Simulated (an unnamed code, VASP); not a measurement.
# The cost of calculations on PdSO4

The system is a crystal of composition PdSO4. A relaxation of cell and atoms at the r²SCAN+rVV10 level (6 atoms, 6×6×8 k mesh) finished in 52 min in VASP, with 1 MPI rank on an AMD EPYC (Zen 5).

Starting cell: 6 atoms, space group Cmmm, edges of 4.401, 4.401 and 3.096 Å, angles of 90°, 90° and 92.1°, 9.99 Å³ per atom. Relaxation of cell and atoms, run with VASP 6.6.1. Settings: plane waves to 660 eV with PAW (O, Pd, S); a 6×6×8 k mesh; no spin polarisation. r²SCAN+rVV10 took 52 min with 1 MPI rank on an AMD EPYC (Zen 5). Result: relaxed volume 9.97 Å³/atom, no gap.

The time of r²SCAN+rVV10 includes a first relaxation with PBE, which took 7.2 min.

Starting cell: 6 atoms, space group Cmmm, edges of 5.141, 5.141 and 3.444 Å, angles of 90°, 90° and 91.4°, 15.17 Å³ per atom. Relaxation of cell and atoms, computed with the unnamed code. Further output: fields on a grid. Settings: plane waves to 420 eV with PAW; a 4×4×6 k mesh; no spin polarisation; PBEsol. Result: relaxed volume 9.99 Å³/atom, no gap.

Each step of the r²SCAN+rVV10 run was launched with `mpirun -np 1 vasp_std > vasp.out`.

Times are wall-clock times, each measured once on a shared host, where other jobs can slow it. The unnamed code was a development build of December 2026. Results belong to these settings; their convergence is not shown here.
